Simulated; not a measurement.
The cost of calculations on C4H7BSSi

C4H7BSSi (SMILES BC1=C(S)[SiH2]C=C1) has 14 atoms, and is taken here as neutral and with spin multiplicity 1. A run at the CCSD(T)/def2-SVP level (141 basis functions) needed 35 s, on 2 threads of an Intel Xeon Platinum 8259CL (Cascade Lake).

Neighbour distances include: C–S 1.73 Å, Si–C 1.85 to 1.91 Å, C–C 1.36 to 1.49 Å, B–C 1.53 Å. Single points, run with an electronic-structure code. Hardware for each run: 2 threads of an Intel Xeon Platinum 8259CL (Cascade Lake).

Method   Basis                       Energy (hartree)  Correlation energy (hartree)  Wall time  Notes
MP2      def2-TZVPP (337 functions)  −867.75211        −1.02299                      23 s       15 frozen orbitals
CCSD(T)  def2-SVP (141 functions)    −867.22571        −0.93429                      35 s       15 frozen orbitals

No cost ratio is given, since the runs differ in settings.

Another geometry was used too. Neighbour distances include: C–S 1.73 Å, Si–C 1.87 to 1.91 Å, C–C 1.34 to 1.47 Å, B–C 1.53 Å. Single point, run with an electronic-structure code. Settings: def2-SVP (141 functions); no search from other starts. r²SCAN-D4 took 3.3 s on 2 threads of an Intel Xeon Platinum 8259CL (Cascade Lake). Result: energy −868.60140 hartree, HOMO–LUMO gap 2.39 eV.

The CCSD(T)/def2-SVP run was launched with:
    dft run input.yaml --threads 2 --pin off --max-ram 5220MiB --events-out events.jsonl --progress --plain --runs-dir runs

Times are wall-clock times, each measured once on a host shared with other jobs, which makes it rough. The program was a development build of December 2026, and later builds may differ in speed. Unless noted, its times include a search for a lower state from other starts. Results belong to these settings; their convergence is not shown here.
